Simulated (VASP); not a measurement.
# RaH3: results and run times by method

The system is a crystal of composition RaH3. A run at the r²SCAN level (4 atoms, 10×10×10 k mesh) needed 1.8 min in VASP, with 1 MPI rank on an Intel Xeon.

Cell: 4 atoms, space group Fm-3m, edges of 4.528 Å, angles of 60°, 16.42 Å³ per atom. Single points, run with VASP 6.6.1. Settings: no spin polarisation. Each run used 1 MPI rank on an Intel Xeon.

| Method | Basis | k mesh | Gap (eV) | Pressure (GPa) | Wall time |
| --- | --- | --- | --- | --- | --- |
| PBE | PAW (H, Ra_sv), 500 eV | 6×6×6 | none | −1.0 | 14 s |
| r²SCAN | PAW (H, Ra_sv), 550 eV | 10×10×10 | none | −0.9 | 1.8 min |

No cost ratio is given, since the runs differ in settings. The time of r²SCAN includes a first step with PBE, which took 27 s.

Each step of the r²SCAN run was launched with `mpirun -np 1 vasp_std > vasp.out`.

Times are wall-clock times, each measured once on a host shared with other jobs, which makes it rough. Results belong to these settings; their convergence is not shown here.
